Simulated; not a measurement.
# What PBE and CCSD(T) cost for In3N3H12

In3N3H12 has 18 atoms, and is taken here as neutral and with spin multiplicity 1. A run at the CCSD(T)/def2-SVP level (180 basis functions) took 2.6 min, on 4 threads of an Arm Neoverse V2, building on an earlier run. Every run below took under five minutes.

Neighbour distances: In–N 2.25 Å, In–H 1.73 to 1.75 Å, N–H 1.03 Å. Single points, run with an electronic-structure code. Settings: no search from other starts. Each one ran with 4 threads of an Arm Neoverse V2.

| Method | Basis | Energy (hartree) | Correlation energy (hartree) | HOMO–LUMO gap (eV) | Dipole (D) | Wall time | Notes |
| --- | --- | --- | --- | --- | --- | --- | --- |
| LDA | def2-TZVP (315 functions) | −739.62263 | – | 4.97 | – | 2.8 s | core potential; started from an earlier run |
| PBE-D4 | def2-TZVP (315 functions) | −741.80422 | – | 5.06 | 2.78 | 5.5 s | core potential; started from an earlier run; also forces |
| r²SCAN-D4 | def2-TZVP (315 functions) | −742.13304 | – | 5.73 | – | 8.5 s | core potential; started from an earlier run |
| HF | STO-3G (108 functions) | −17217.05127 | – | 17.35 | – | 1.7 s |  |
| HSE06-D4 | def2-TZVP (315 functions) | −741.80357 | – | 6.23 | – | 9.5 s | core potential; started from an earlier run |
| PBE0-D4 | def2-TZVP (315 functions) | −741.81896 | – | 6.97 | – | 9.0 s | core potential; started from an earlier run |
| PBE-QIDH | def2-TZVP (315 functions) | −741.16291 | – | – | – | 15 s | 15 frozen orbitals; core potential; started from an earlier run |
| MP2 | def2-TZVP (315 functions) | −739.62705 | −1.54305 | – | – | 11 s | 15 frozen orbitals; core potential; started from an earlier run |
| RPA@PBE | def2-TZVP (315 functions) | −740.33647 | −2.36097 | – | – | 18 s | 15 frozen orbitals; core potential; started from an earlier run |
| CCSD(T) | def2-SVP (180 functions) | −738.82104 | −0.95112 | – | – | 2.6 min | 15 frozen orbitals; core potential; started from an earlier run |

No ratio to PBE-D4/def2-TZVP is drawn for the higher levels, since the runs differ in settings.

The CCSD(T)/def2-SVP run was launched with `dft run in.yaml --threads 4 --pin off --events-out ev --progress --plain --max-ram 4787MiB`.

Each time is the wall time of a single run on a shared host, where other jobs can slow it. The times of the program are those of a development build of December 2026. Results belong to these settings; their convergence is not shown here.
